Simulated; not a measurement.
# The cost of calculations on C4H6BNO2

C4H6BNO2 (SMILES Bc1cnc(OC)o1) has 14 atoms, and is taken here as neutral and with spin multiplicity 1. A run at the CCSD(T)/def2-SVP level (142 basis functions) finished in 65 s, on 2 threads of an Arm Neoverse V2. Every run below took under five minutes.

Neighbour distances include: C–O 1.31 to 1.43 Å, C–N 1.31 to 1.36 Å, C–C 1.39 Å, B–C 1.51 Å. Single points, run with an electronic-structure code. Hardware for each run: 2 threads of an Arm Neoverse V2.
- MP2 (def2-TZVPP, 332 functions; 8 frozen orbitals): 16 s; energy −385.33604 hartree, correlation energy −1.38859 hartree
- CCSD(T) (def2-SVP, 142 functions; 8 frozen orbitals): 65 s; energy −384.71427 hartree, correlation energy −1.21180 hartree

No ratio is drawn from the two times, since the runs differ in settings.

Another geometry was used too. Neighbour distances include: C–O 1.32 to 1.42 Å, C–N 1.30 to 1.35 Å, C–C 1.38 Å, B–C 1.51 Å. Single point, run with an electronic-structure code. Settings: def2-SVP (142 functions); no search from other starts. r²SCAN-D4 took 2.9 s on 2 threads of an Arm Neoverse V2. Result: energy −385.55121 hartree, HOMO–LUMO gap 3.75 eV.

The CCSD(T)/def2-SVP run was launched with `dft run input.yaml --threads 2 --pin off --max-ram 5220MiB --events-out events.jsonl --progress --plain --runs-dir runs`.

Each time is the wall time of a single run on a host shared with other jobs, which makes it rough. The program was a development build of December 2026, and later builds may differ in speed. Unless noted, its times include a search for a lower state from other starts. The results hold for the settings shown, and need not be converged.
